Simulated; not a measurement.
# C5H6BFO at 3 levels of theory: results, times and hardware

C5H6BFO (SMILES COC1=CC=CB1F) has 14 atoms, and is taken here as neutral and with spin multiplicity 1. A run at the CCSD(T)/def2-SVP level (142 basis functions) needed 90 s, on 2 threads of an AMD EPYC 7R43 (Zen 3).

Neighbour distances include: C–O 1.34 to 1.41 Å, B–F 1.32 Å, C–C 1.36 to 1.50 Å, B–C 1.56 to 1.61 Å. Single points, computed with an electronic-structure code. Hardware for each run: 2 threads of an AMD EPYC 7R43 (Zen 3).

| Method | Basis | Energy (hartree) | Correlation energy (hartree) | Wall time | Notes |
| --- | --- | --- | --- | --- | --- |
| MP2 | def2-TZVPP (332 functions) | −393.34290 | −1.36352 | 28 s | 8 frozen orbitals |
| CCSD(T) | def2-SVP (142 functions) | −392.71245 | −1.18718 | 90 s | 8 frozen orbitals |

No cost ratio is given, since the runs differ in settings.

Another geometry was used too. Neighbour distances include: C–O 1.35 to 1.41 Å, B–F 1.31 Å, C–C 1.35 to 1.47 Å, B–C 1.55 to 1.61 Å. Single point, computed with an electronic-structure code. Settings: def2-SVP (142 functions); no search from other starts. r²SCAN-D4 took 3.6 s on 2 threads of an AMD EPYC 7R43 (Zen 3). Result: energy −393.55210 hartree, HOMO–LUMO gap 1.97 eV.

The CCSD(T)/def2-SVP run was launched with `dft run input.yaml --threads 2 --pin off --max-ram 5220MiB --events-out events.jsonl --progress --plain --runs-dir runs`.

Each time is the wall time of a single run on a shared host, where other jobs can slow it. The times of the program are those of a development build of December 2026. Unless noted, its times include a search for a lower state from other starts. Results belong to these settings; their convergence is not shown here.
